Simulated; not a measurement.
# Timings for AlBH2O2ClF: B97 and RPA@HF

AlBH2O2ClF has 8 atoms, and is taken here with a charge of +1 and with spin multiplicity 2. A run at the RPA@HF/def2-TZVPD level (264 basis functions) finished in 37 s, on 4 threads of an Arm Neoverse V2. Every run below took under a minute.

Neighbour distances include: B–Cl 1.63 Å, Al–O 1.55 to 1.56 Å, B–F 1.22 Å, B–O 1.22 Å. The geometry need not be a minimum. Single point, computed with an electronic-structure code. Settings: def2-TZVPD (264 functions); unrestricted. RPA@HF (14 frozen orbitals) took 37 s on 4 threads of an Arm Neoverse V2. Result: energy −977.57880 hartree, correlation energy −1.19002 hartree.

Another geometry was used too. Neighbour distances include: B–Cl 1.56 Å, Al–O 1.70 to 1.73 Å, B–F 1.32 Å, B–O 1.35 Å. The geometry need not be a minimum. Single point with forces, run with an electronic-structure code. Settings: def2-TZVPD (264 functions); unrestricted; density fitting. B97 took 42 s on 4 threads of an Arm Neoverse V2. Result: energy −978.76926 hartree.

The RPA@HF run was launched with `dft run in.yaml --threads 4 --pin off --events-out ev --progress --plain --max-ram 10444MiB`.

Times are wall-clock times, each measured once on a host shared with other jobs, which makes it rough. The program was a development build of December 2026, and later builds may differ in speed. Unless noted, its times include a search for a lower state from other starts. Results belong to these settings; their convergence is not shown here.
